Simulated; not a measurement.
# How long does CCSD(T) take for SrS2?

SrS2 has 3 atoms, and is taken here as neutral and with spin multiplicity 3, which need not be its ground state. A run at the CCSD(T)/def2-TZVPP level (124 basis functions) finished in 4.7 s, on 4 threads of an Arm Neoverse V2, building on an earlier run. Every run below took under ten seconds.

Neighbour distances: Sr–S 2.83 Å, S–S 1.99 Å. Single points, computed with an electronic-structure code. Settings: unrestricted; no search from other starts; core potential; started from an earlier run. Each one ran with 4 threads of an Arm Neoverse V2.

| Method | Basis | Energy (hartree) | Correlation energy (hartree) | Wall time | Notes |
| --- | --- | --- | --- | --- | --- |
| LDA | def2-TZVP (107 functions) | −824.32358 | – | 0.55 s |  |
| PBE-D4 | def2-TZVP (107 functions) | −826.82608 | – | 1.1 s |  |
| r²SCAN-D4 | def2-TZVP (107 functions) | −827.12085 | – | 3.1 s |  |
| HF | def2-TZVP (107 functions) | −825.50043 | – | 0.90 s |  |
| B3LYP-D4 | def2-TZVP (107 functions) | −827.20981 | – | 1.6 s |  |
| LC-ωPBE | def2-TZVP (107 functions) | −826.93908 | – | 2.9 s |  |
| r²SCANh-D4 | def2-TZVP (107 functions) | −827.10870 | – | 3.1 s |  |
| MP2 | def2-TZVP (107 functions) | −825.97962 | −0.47918 | 0.60 s | 10 frozen orbitals |
| RPA@PBE | def2-TZVP (107 functions) | −826.25539 | −0.79235 | 1.6 s | 10 frozen orbitals |
| CCSD(T) | def2-TZVPP (124 functions) | −826.09054 | −0.58937 | 4.7 s | 10 frozen orbitals |

No ratio to PBE-D4/def2-TZVP is drawn for the higher levels, because of different settings or a start from an earlier run.

The CCSD(T)/def2-TZVPP run was launched with `dft run in.yaml --threads 4 --pin off --events-out ev --progress --plain --max-ram 3916MiB`.

Times are wall-clock times, each measured once on a shared host, where other jobs can slow it. The times of the program are those of a development build of December 2026. Results belong to these settings; their convergence is not shown here.
